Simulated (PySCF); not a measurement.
# C6H12OSi2 at 2 levels of theory: results, times and hardware

C6H12OSi2 (SMILES C#C[SiH2]O[SiH2]C1CCC1) has 21 atoms, and is taken here as neutral and with spin multiplicity 1. An NMR calculation at the PBE0/pcSseg-1 level (227 basis functions) took 96 s in PySCF, on 1 thread of an Arm Neoverse N1.

Neighbour distances include: Si–O 1.65 to 1.67 Å, Si–C 1.84 to 1.87 Å, C–C 1.22 to 1.55 Å, Si–H 1.49 to 1.50 Å. NMR calculations, computed with PySCF 2.14.0 (with in-house routines). Settings: pcSseg-1 (227 functions); density fitting. Hardware for each run: 1 thread of an Arm Neoverse N1.
- PBE0 (also field gradients): 96 s; mean C shielding 136.1 ppm, mean H shielding 28.23 ppm, HOMO–LUMO gap 7.26 eV
- WP04: 93 s; mean C shielding 125.3 ppm, mean H shielding 28.89 ppm, HOMO–LUMO gap 6.65 eV

No ratio is drawn from the two times, since the runs differ in settings.

Times are wall-clock times, each measured once on a host shared with other jobs, which makes it rough. The results hold for the settings shown, and need not be converged.
